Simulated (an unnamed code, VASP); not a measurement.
# How long does r²SCAN take for Sr3CdO4?

The system is a crystal of composition Sr3CdO4. A relaxation of cell and atoms at the r²SCAN+rVV10 level (8 atoms, 6×6×2 k mesh) finished in 34 s in the unnamed code, on 4 threads of an Arm Neoverse V1.

Starting cell: 8 atoms, space group P4/mmm, edges of 3.571, 3.571 and 9.938 Å, angles of 90°, 15.84 Å³ per atom. Relaxation of cell and atoms, run with the unnamed code. Settings: plane waves to 500 eV with PAW; a 6×6×2 k mesh; no spin polarisation. r²SCAN+rVV10 took 34 s on 4 threads of an Arm Neoverse V1. Result: relaxed volume 15.96 Å³/atom, gap 2.13 eV.

The cell is the same as at the start above. Single point with forces, stress and fields on a grid, computed with VASP 6.6.1. Settings: plane waves to 600 eV with PAW (Cd, O, Sr_sv); a 6×6×2 k mesh; no spin polarisation; PBEsol. Result: gap 1.62 eV, pressure 0.7 GPa, largest force 0.042 eV/Å.

The r²SCAN+rVV10 run was launched with `dft run input.yaml --threads 4 --pin off --max-ram 4608MiB --backend cpu --events-out ev --progress --plain --runs-dir out`.

Times are wall-clock times, each measured once on a host shared with other jobs, which makes it rough. The times of the unnamed code are those of a development build of December 2026. Gaps are read on the k mesh, which can miss the band edges. The results hold for the settings shown, and need not be converged.
